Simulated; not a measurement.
# C2H5AlF: results and run times by method

C2H5AlF has 9 atoms, and is taken here with a charge of −1 and with spin multiplicity 1. A run at the CCSD(T)/def2-SVP level (85 basis functions) took 7.2 s, on 1 thread of an Arm Neoverse V1. Every run below took under a minute.

Neighbour distances: Al–F 1.72 Å, Al–C 1.83 to 2.00 Å, C–H 1.10 to 1.11 Å. Single points, run with an electronic-structure code. Settings: def2-SVP (85 functions). Each run used 1 thread of an Arm Neoverse V1.

| Method | Energy (hartree) | Correlation energy (hartree) | Wall time | Notes |
| --- | --- | --- | --- | --- |
| BLYP | −421.27915 | – | 1.8 s |  |
| PBE | −420.99171 | – | 1.8 s |  |
| r²SCAN | −421.22317 | – | 4.2 s |  |
| HF | −419.82463 | – | 0.94 s |  |
| CAM-B3LYP | −421.27164 | – | 2.3 s |  |
| PBE0-D4 | −421.03666 | – | 2.4 s |  |
| ωB97M-V | −421.24744 | – | 11 s |  |
| B2PLYP | −421.04841 | – | 3.9 s | 8 frozen orbitals |
| MP2 | −420.37255 | −0.54792 | 1.8 s | 8 frozen orbitals |
| RPA@PBE | −420.67750 | −0.88597 | 3.6 s | 8 frozen orbitals |
| CCSD(T) | −420.42529 | −0.60067 | 7.2 s | 8 frozen orbitals |

On like hardware and at like settings, B2PLYP took about 2.2 times as long as PBE, MP2 about as long and RPA@PBE about 2.0 times. No ratio to PBE is drawn for CCSD(T), since the runs differ in settings. MP2 gives 91 % of the correlation energy of CCSD(T).

The CCSD(T) run was launched with `dft run in.yaml --threads 1 --pin off --max-ram 3480MiB --events-out events.jsonl --progress --plain --runs-dir runs`.

Times are wall-clock times, each measured once on a shared host, where other jobs can slow it. The program was a development build of December 2026, and later builds may differ in speed. Unless noted, its times include a search for a lower state from other starts. Results belong to these settings; their convergence is not shown here.
